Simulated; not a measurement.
# Timings for C2H2K: PBE, CCSD(T) and more

C2H2K (SMILES C#C.[K+]) has 5 atoms, and is taken here with a charge of +1 and with spin multiplicity 1. A run at the CCSD(T)/def2-TZVPPD level (144 basis functions) took 12 s, on 2 threads of an Arm Neoverse V1. Every run below took under a minute.

Neighbour distances: C–C 1.20 Å, C–H 1.07 Å. No bond of normal length joins K and C2H2, which come within 3.92 Å. Single points, computed with an electronic-structure code. Settings: def2-TZVPPD (144 functions). Each one ran with 2 threads of an Arm Neoverse V1.

| Method | Energy (hartree) | Correlation energy (hartree) | HOMO–LUMO gap (eV) | Wall time | Notes |
| --- | --- | --- | --- | --- | --- |
| PBE-D4 | −676.79427 | – | – | 1.9 s |  |
| r²SCAN-D4 | −677.03267 | – | – | 3.5 s |  |
| B3LYP-D4 | −677.14210 | – | – | 2.3 s |  |
| PBE0-D4 | −676.84894 | – | 6.88 | 2.1 s |  |
| ωB97M-V | −677.05993 | – | – | 9.0 s |  |
| CCSD(T) | −676.36965 | −0.50194 | – | 12 s | 7 frozen orbitals |

At the same numerical settings on the same kind of machine, r²SCAN-D4 took about 1.9 times as long as PBE-D4, ωB97M-V about 4.9 times and CCSD(T) about 6.5 times.

The CCSD(T) run was launched with `dft run in.yaml --threads 2 --pin off --events-out ev --progress --plain --max-ram 5222MiB`.

Times are wall-clock times, each measured once on a shared host, where other jobs can slow it. The program was a development build of December 2026, and later builds may differ in speed. Unless noted, its times include a search for a lower state from other starts. Results belong to these settings; their convergence is not shown here.
